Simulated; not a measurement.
The cost of calculations on Al49O72

The system is a supercell of composition Al49O72 with a charge of +1 per cell. A run at the HSE06 level (121 atoms, 1×1×1 shifted k mesh) finished in 9.4 min, on 7 threads of an Arm Neoverse V2. Every run below took under ten minutes.

Cell: 121 atoms, edges of 9.548, 9.548 and 13.014 Å, angles of 90°, 90° and 120°, 8.49 Å³ per atom. Single points with forces, populations and analysis of states, computed with an electronic-structure code. Settings: no spin polarisation.

Method  Basis        k mesh         Gap (eV)  Largest force (eV/Å)  Wall time  Hardware                                            Notes
PBE     PAW, 420 eV  1×1×1 shifted  2.15      0.085                 7.5 s      1 × NVIDIA H100 + 4 threads, AMD EPYC 7R13 (Zen 3)  symmetry off
PBEsol  PAW, 420 eV  1×1×1          1.52      0.377                 4.4 s      1 × NVIDIA H100 + 4 threads, AMD EPYC 7R13 (Zen 3)
r²SCAN  PAW, 500 eV  1×1×1 shifted  2.61      0.255                 11 s       1 × NVIDIA H100 + 4 threads, AMD EPYC 7R13 (Zen 3)  symmetry off
HSE06   PAW, 420 eV  1×1×1 shifted  3.41      0.271                 9.4 min    7 threads, Arm Neoverse V2                          symmetry off
HSE06   PAW, 420 eV  1×1×1          2.65      0.325                 39 s       1 × NVIDIA H100 + 4 threads, AMD EPYC 7R13 (Zen 3)

No ratio to PBE is drawn for r²SCAN, HSE06 (CPU) or HSE06 (GPU), since the runs differ in hardware or settings. The gap is 1.26 eV wider with HSE06 (CPU) than with PBE.

The HSE06 (CPU) run was launched with:
    dft run in.yaml --threads 7 --pin off --max-ram 26600MiB --runs-dir r --events-out ev --progress --plain

Times are wall-clock times, each measured once on a shared host, where other jobs can slow it. Other jobs may have used the GPU too. The times of the program are those of a development build of December 2026. Gaps lie between the cell's highest filled and lowest empty level on the k mesh. The 1×1×1 mesh is coarse, and a denser one would cost more. The results hold for the settings shown, and need not be converged.
